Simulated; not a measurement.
What PBE and CCSD(T) cost for AuPH3Cl

AuPH3Cl has 6 atoms, and is taken here as neutral and with spin multiplicity 1. A run at the CCSD(T)/def2-mTZVP level (89 basis functions) needed 3.7 s, on 4 threads of an Arm Neoverse V2. Every run below took under ten seconds.

Neighbour distances: Au–Cl 2.27 Å, Au–P 2.22 Å, P–H 1.42 Å. Single points, run with an electronic-structure code. Settings: core potential. Each one ran with 4 threads of an Arm Neoverse V2.

Method      Basis                      Energy (hartree)  Correlation energy (hartree)  HOMO–LUMO gap (eV)  Dipole (D)  Wall time  Notes
LDA         def2-TZVP (132 functions)  −936.23263        –                             4.52                –           0.60 s     no search from other starts; started from an earlier run
PBE-D4      def2-TZVP (132 functions)  −938.89015        –                             4.52                6.91        1.3 s      no search from other starts; started from an earlier run; also forces
r²SCAN-D4   def2-TZVP (132 functions)  −939.19986        –                             5.00                –           2.3 s      no search from other starts; started from an earlier run
HF          def2-TZVP (132 functions)  −936.86806        –                             12.14               –           0.75 s     no search from other starts; started from an earlier run
B3LYP-D4    def2-TZVP (132 functions)  −939.28811        –                             6.04                –           1.2 s      no search from other starts; started from an earlier run
PBE0-D4     def2-TZVP (132 functions)  −938.91104        –                             6.51                –           1.3 s      no search from other starts; started from an earlier run
r²SCAN0-D4  def2-TZVP (132 functions)  −939.12986        –                             6.83                –           2.4 s      no search from other starts; started from an earlier run
PBE-QIDH    def2-TZVP (132 functions)  −938.54702        –                             –                   –           2.3 s      10 frozen orbitals; no search from other starts; started from an earlier run
MP2         def2-TZVP (132 functions)  −937.66631        −0.79824                      –                   –           0.91 s     10 frozen orbitals; no search from other starts; started from an earlier run
RPA@PBE     def2-TZVP (132 functions)  −937.98456        −1.17060                      –                   –           1.9 s      10 frozen orbitals; no search from other starts; started from an earlier run
CCSD(T)     def2-mTZVP (89 functions)  −937.34069        −0.50267                      –                   –           3.7 s      10 frozen orbitals

No ratio to PBE-D4/def2-TZVP is drawn for the higher levels, since the runs differ in settings.

The CCSD(T)/def2-mTZVP run was launched with:
    dft run in.yaml --threads 4 --pin off --events-out ev --progress --plain --max-ram 3916MiB

Times are wall-clock times, each measured once on a host shared with other jobs, which makes it rough. The times of the program are those of a development build of December 2026. Unless noted, its times include a search for a lower state from other starts. Results belong to these settings; their convergence is not shown here.
